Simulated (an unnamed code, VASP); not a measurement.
# RuSb2: PBEsol and r²SCAN

The system is a crystal of composition RuSb2. A relaxation of cell and atoms at the r²SCAN level (6 atoms, 12×12×4 k mesh) took 4.0 min in the unnamed code, on 1 thread of an Intel Xeon Platinum 8488C (Sapphire Rapids).

Starting cell: 6 atoms, space group P6_3/mmc, edges of 3.529, 3.529 and 14.592 Å, angles of 90°, 90° and 120°, 26.23 Å³ per atom. Relaxation of cell and atoms, run with the unnamed code. Settings: plane waves to 500 eV with PAW; a 12×12×4 k mesh; no spin polarisation. r²SCAN took 4.0 min on 1 thread of an Intel Xeon Platinum 8488C (Sapphire Rapids). Result: relaxed volume 23.26 Å³/atom, no gap.

Starting cell: 6 atoms, space group P6_3/mmc, edges of 4.785, 4.785 and 6.508 Å, angles of 90°, 90° and 120°, 21.51 Å³ per atom. Relaxation of cell and atoms, computed with VASP 6.6.1. Settings: plane waves to 500 eV with PAW (Ru_pv, Sb); a 6×6×4 k mesh; no spin polarisation. Result: relaxed volume 20.02 Å³/atom, no gap.

The r²SCAN run was launched with `dft run input.yaml --threads 1 --pin off --max-ram 2560MiB --backend cpu --events-out ev --progress --plain --runs-dir out`.

Each time is the wall time of a single run on a host shared with other jobs, which makes it rough. The unnamed code was a development build of December 2026, and later builds may differ in speed. The results hold for the settings shown, and need not be converged.
